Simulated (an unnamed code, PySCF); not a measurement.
C4H9BO2S: results and run times by method

C4H9BO2S (SMILES OB(O)CC1CCS1) has 17 atoms, and is taken here as neutral and with spin multiplicity 1. A run at the CCSD(T)/def2-SVP level (161 basis functions) took 61 s in the unnamed code, on 4 threads of an Arm Neoverse V1.

Neighbour distances include: C–S 1.83 to 1.85 Å, B–O 1.35 Å, C–C 1.51 to 1.53 Å, B–C 1.60 Å. NMR calculations, computed with PySCF 2.14.0 (with in-house routines). Settings: density fitting. Hardware for each run: 1 thread of an AMD EPYC 7R43 (Zen 3).

Method  Basis                     Mean C shielding (ppm)  Mean H shielding (ppm)  HOMO–LUMO gap (eV)  Notes
BP86    pcSseg-1 (188 functions)  146.0                   28.55                   4.34                continuum solvent, water
PBE0    pcseg-1 (161 functions)   161.4                   29.14                   6.33

Another geometry was used too. Neighbour distances include: C–S 1.84 to 1.85 Å, B–O 1.36 to 1.37 Å, C–C 1.51 to 1.54 Å, B–C 1.58 Å. Single points, run with the unnamed code. Each run used 4 threads of an Arm Neoverse V1.

Method   Basis                       Energy (hartree)  Correlation energy (hartree)  Wall time  Notes
MP2      def2-TZVPP (385 functions)  −730.32845        −1.42745                      13 s       12 frozen orbitals
CCSD(T)  def2-SVP (161 functions)    −729.62557        −1.24633                      61 s       12 frozen orbitals

No cost ratio is given, since the runs differ in settings.

Another geometry was used too. Neighbour distances include: C–S 1.83 to 1.85 Å, B–O 1.35 Å, C–C 1.52 to 1.53 Å, B–C 1.60 Å. Single point, run with the unnamed code. Settings: def2-SVP (161 functions); no search from other starts. r²SCAN-D4 took 2.9 s on 4 threads of an Arm Neoverse V1. Result: energy −730.84125 hartree.

The CCSD(T)/def2-SVP run was launched with:
    dft run input.yaml --threads 4 --pin off --max-ram 7830MiB --events-out events.jsonl --progress --plain --runs-dir runs

Each time is the wall time of a single run on a host shared with other jobs, which makes it rough. The unnamed code was a development build of December 2026, and later builds may differ in speed. Unless noted, its times include a search for a lower state from other starts. Results belong to these settings; their convergence is not shown here.
